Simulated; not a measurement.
# Timings for CH3AuSSi: PBE0 and CCSD(T)

CH3AuSSi (SMILES [CH3][Au-][Si+]=S) has 7 atoms, and is taken here as neutral and with spin multiplicity 1. A run at the CCSD(T)/def2-TZVP level (163 basis functions) took 74 s, on 2 threads of an Arm Neoverse V1. Every run below took under five minutes.

Neighbour distances: Au–Si 2.30 Å, Au–C 2.07 Å, Si–S 1.93 Å, C–H 1.10 Å. Single points, computed with an electronic-structure code. Settings: core potential. Each run used 2 threads of an Arm Neoverse V1.
- PBE0 (def2-TZVPD, 196 functions; also forces): 7.2 s; energy −863.09754 hartree, HOMO–LUMO gap 4.42 eV, dipole 0.64 D
- CCSD(T) (def2-TZVP, 163 functions; 11 frozen orbitals): 74 s; energy −861.85872 hartree, correlation energy −0.93733 hartree

No ratio is drawn from the two times, since the runs differ in settings.

The CCSD(T)/def2-TZVP run was launched with `dft run input.yaml --threads 2 --pin off --max-ram 4350MiB --events-out events.jsonl --progress --plain --runs-dir runs`.

Times are wall-clock times, each measured once on a shared host, where other jobs can slow it. The times of the program are those of a development build of December 2026. Unless noted, its times include a search for a lower state from other starts. Results belong to these settings; their convergence is not shown here.
